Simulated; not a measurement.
Timings for CSZn2: r²SCAN, CCSD(T) and more

CSZn2 has 4 atoms, and is taken here as neutral and with spin multiplicity 1. A run at the CCSD(T)/def2-TZVP level (164 basis functions) finished in 40 s, on 2 threads of an Intel Xeon 6975P-C (Granite Rapids). Every run below took under a minute.

Neighbour distances: Zn–Zn 2.62 Å, Zn–S 2.81 Å, Zn–C 2.23 Å, C–S 1.58 Å. Single points, run with an electronic-structure code. Each one ran with 2 threads of an Intel Xeon 6975P-C (Granite Rapids).

Method   Basis                       Energy (hartree)  Correlation energy (hartree)  HOMO–LUMO gap (eV)  Dipole (D)  Wall time  Notes
PBE0     def2-TZVPD (185 functions)  −3994.35191       –                             3.35                1.54        4.8 s      also forces
CCSD(T)  def2-TZVP (164 functions)   −3992.48931       −1.56719                      –                   –           40 s       16 frozen orbitals

No cost ratio is given, since the runs differ in settings.

Another geometry was used too. Neighbour distances: Zn–Zn 2.55 Å, Zn–S 2.72 Å, Zn–C 2.17 Å, C–S 1.57 Å. Single point, run with an electronic-structure code. Settings: def2-SVP (94 functions); no search from other starts. r²SCAN-D4 took 0.90 s on 2 threads of an Intel Xeon 6975P-C (Granite Rapids). Result: energy −3994.25274 hartree.

The CCSD(T)/def2-TZVP run was launched with:
    dft run input.yaml --threads 2 --pin off --max-ram 4350MiB --events-out events.jsonl --progress --plain --runs-dir runs

Each time is the wall time of a single run on a host shared with other jobs, which makes it rough. The program was a development build of December 2026, and later builds may differ in speed. Unless noted, its times include a search for a lower state from other starts. The results hold for the settings shown, and need not be converged.
